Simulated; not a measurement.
C4W4 at 3 levels of theory: results, times and hardware

C4W4 has 8 atoms, and is taken here with a charge of +1 and with spin multiplicity 2. A run at the PBE0-D4/def2-TZVP level (284 basis functions) took 2.4 min, on 4 threads of an Arm Neoverse V1. Every run below took under five minutes.

Neighbour distances: W–W 2.30 to 3.01 Å, W–C 1.86 to 2.36 Å, C–C 1.35 Å. Single points, computed with an electronic-structure code. Settings: def2-TZVP (284 functions); unrestricted; no search from other starts; core potential. Hardware for each run: 4 threads of an Arm Neoverse V1.

Method     Energy (hartree)  Wall time  Notes
PBE-D4     −420.47986        18 s       started from an earlier run
r²SCAN-D4  −420.50372        1.8 min    started from an earlier run
PBE0-D4    −420.20593        2.4 min

No ratio to PBE-D4 is drawn for r²SCAN-D4 or PBE0-D4, because of different settings or a start from an earlier run.

The PBE0-D4 run was launched with:
    dft run in.yaml --threads 4 --pin off --events-out ev --progress --plain --max-ram 4787MiB

Times are wall-clock times, each measured once on a host shared with other jobs, which makes it rough. The times of the program are those of a development build of December 2026. Results belong to these settings; their convergence is not shown here.
